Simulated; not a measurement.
# Timings for C12H27O3P: PBE, PBE0 and more

C12H27O3P has 43 atoms, and is taken here with a charge of +1 and with spin multiplicity 2. A run at the PBE0-D4/def2-TZVP level (664 basis functions) needed 22 s, on one NVIDIA H100 GPU and 2 threads of an AMD EPYC 7R13 (Zen 3). Every run below took under a minute.

Neighbour distances include: P–O 1.50 to 1.65 Å, C–P 1.81 Å, C–C 1.53 to 1.54 Å, O–H 0.98 Å. Single points, computed with an electronic-structure code. Settings: def2-TZVP (664 functions); unrestricted; no search from other starts; density fitting. Hardware for each run: one NVIDIA H100 GPU and 2 threads of an AMD EPYC 7R13 (Zen 3).
- PBE-D4 (started from an earlier run): 19 s; energy −1039.61568 hartree
- HF (started from an earlier run): 10 s; energy −1035.51822 hartree
- PBE0-D4: 22 s; energy −1039.69399 hartree

No ratio to PBE-D4 is drawn for PBE0-D4, since the runs differ in settings.

The PBE0-D4 run was launched with `dft run in.yaml --threads 2 --pin off --events-out ev --progress --plain --max-ram 32768MiB --backend cuda --devices 0, --max-vram 18GiB`.

Times are wall-clock times, each measured once on a host shared with other jobs, which makes it rough. Other jobs may have used the GPU too. The program was a development build of December 2026, and later builds may differ in speed. Results belong to these settings; their convergence is not shown here.
